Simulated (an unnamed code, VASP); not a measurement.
# The cost of calculations on Ni8Al8

The system is a slab of composition Ni8Al8. A run at the r²SCAN+rVV10 level (16 atoms, 10×8×1 k mesh) needed 9.4 s in the unnamed code, on one NVIDIA H100 GPU and 2 threads of an AMD EPYC 7R13 (Zen 3).

Cell: 16 atoms, edges of 4.004, 5.663 and 30.073 Å, angles of 90°. Single point with forces, run with the unnamed code. Settings: plane waves to 500 eV with PAW (an earlier set); a 10×8×1 k mesh; no spin polarisation. r²SCAN+rVV10 took 9.4 s on one NVIDIA H100 GPU and 2 threads of an AMD EPYC 7R13 (Zen 3). Result: no gap, largest force 0.966 eV/Å.

The forces show that the atoms are well away from equilibrium.

Another structure of this composition, at the start: 16 atoms, edges of 4.017, 5.680 and 30.566 Å, angles of 90°. Relaxation of the atoms, computed with VASP 6.6.1. Settings: plane waves to 520 eV with PAW (Al, Ni); an 8×6×1 k mesh; no spin polarisation; PBE-D3(BJ). Result: no gap.

Each time is the wall time of a single run on a shared host, where other jobs can slow it. Other jobs may have used the GPU too. The times of the unnamed code are those of a development build of December 2026. The results hold for the settings shown, and need not be converged.
